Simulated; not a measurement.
# The cost of calculations on C4H7FOS

C4H7FOS (SMILES CC(=O)CSCF) has 14 atoms, and is taken here as neutral and with spin multiplicity 1. A run at the CCSD(T)/def2-SVP level (137 basis functions) took 29 s, on 4 threads of an Arm Neoverse V1. Every run below took under a minute.

Neighbour distances include: C–S 1.81 to 1.85 Å, C–F 1.38 Å, C–O 1.22 Å, C–C 1.51 to 1.52 Å. Single points, run with an electronic-structure code. Hardware for each run: 4 threads of an Arm Neoverse V1.

| Method | Basis | Energy (hartree) | Correlation energy (hartree) | Wall time | Notes |
| --- | --- | --- | --- | --- | --- |
| MP2 | def2-TZVPP (326 functions) | −728.83731 | −1.32606 | 9.6 s | 11 frozen orbitals |
| CCSD(T) | def2-SVP (137 functions) | −728.12156 | −1.14169 | 29 s | 11 frozen orbitals |

No cost ratio is given, since the runs differ in settings.

Another geometry was used too. Neighbour distances include: C–S 1.81 to 1.82 Å, C–F 1.37 Å, C–O 1.20 Å, C–C 1.51 to 1.52 Å. Single point, run with an electronic-structure code. Settings: def2-SVP (137 functions); no search from other starts. r²SCAN-D4 took 2.1 s on 4 threads of an Arm Neoverse V1. Result: energy −729.30607 hartree.

The CCSD(T)/def2-SVP run was launched with `dft run input.yaml --threads 4 --pin off --max-ram 7830MiB --events-out events.jsonl --progress --plain --runs-dir runs`.

Each time is the wall time of a single run on a host shared with other jobs, which makes it rough. The times of the program are those of a development build of December 2026. Unless noted, its times include a search for a lower state from other starts. The results hold for the settings shown, and need not be converged.
